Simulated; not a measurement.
# The cost of calculations on BN

The system is a periodic cell of composition BN. A run at the HSE06 level (192 atoms, 1×1×1 k mesh) took 69 s, on one NVIDIA GB300 GPU and 8 threads of an Arm Neoverse V2.

Cell: 192 atoms, space group P6_3mc, edges of 10.153, 13.213 and 8.405 Å, angles of 90°, 5.87 Å³ per atom. Single points with forces, populations and analysis of states, run with an electronic-structure code. Settings: a 1×1×1 k mesh; no spin polarisation. Each one ran with one NVIDIA GB300 GPU and 8 threads of an Arm Neoverse V2.

| Method | Basis | Gap (eV) | Largest force (eV/Å) | Wall time |
| --- | --- | --- | --- | --- |
| r²SCAN | PAW, 500 eV | 6.01 | 0.140 | 6.8 s |
| HSE06 | PAW, 420 eV | 6.81 | 0.154 | 69 s |

No ratio is drawn from the two times, since the runs differ in settings.

Times are wall-clock times, each measured once on a host shared with other jobs, which makes it rough. Other jobs may have used the GPU too. The times of the program are those of a development build of December 2026. Gaps are read on the k mesh, which can miss the band edges. The 1×1×1 mesh is coarse, and a denser one would cost more. The results hold for the settings shown, and need not be converged.
